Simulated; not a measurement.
# Timings for C4H4N2OSi: r²SCAN, CCSD(T) and more

C4H4N2OSi (SMILES N#Cc1coc([SiH3])n1) has 12 atoms, and is taken here as neutral and with spin multiplicity 1. A run at the CCSD(T)/def2-SVP level (136 basis functions) took 31 s, on 2 threads of an Intel Xeon Platinum 8259CL (Cascade Lake). Every run below took under a minute.

Neighbour distances include: Si–C 1.89 Å, C–O 1.35 to 1.38 Å, C–N 1.16 to 1.39 Å, C–C 1.37 to 1.43 Å. Single points, computed with an electronic-structure code. Each one ran with 2 threads of an Intel Xeon Platinum 8259CL (Cascade Lake).
- MP2 (def2-TZVPP, 315 functions; 12 frozen orbitals): 17 s; energy −627.94056 hartree, correlation energy −1.34667 hartree
- CCSD(T) (def2-SVP, 136 functions; 12 frozen orbitals): 31 s; energy −627.28367 hartree, correlation energy −1.18287 hartree

No cost ratio is given, since the runs differ in settings.

Another geometry was used too. Neighbour distances include: Si–C 1.88 Å, C–O 1.34 to 1.35 Å, C–N 1.15 to 1.37 Å, C–C 1.37 to 1.41 Å. Single point, run with an electronic-structure code. Settings: def2-SVP (136 functions); no search from other starts. r²SCAN-D4 took 2.9 s on 2 threads of an Intel Xeon Platinum 8259CL (Cascade Lake). Result: energy −628.44869 hartree, HOMO–LUMO gap 4.86 eV.

The CCSD(T)/def2-SVP run was launched with `dft run input.yaml --threads 2 --pin off --max-ram 5220MiB --events-out events.jsonl --progress --plain --runs-dir runs`.

Each time is the wall time of a single run on a shared host, where other jobs can slow it. The program was a development build of December 2026, and later builds may differ in speed. Unless noted, its times include a search for a lower state from other starts. The results hold for the settings shown, and need not be converged.
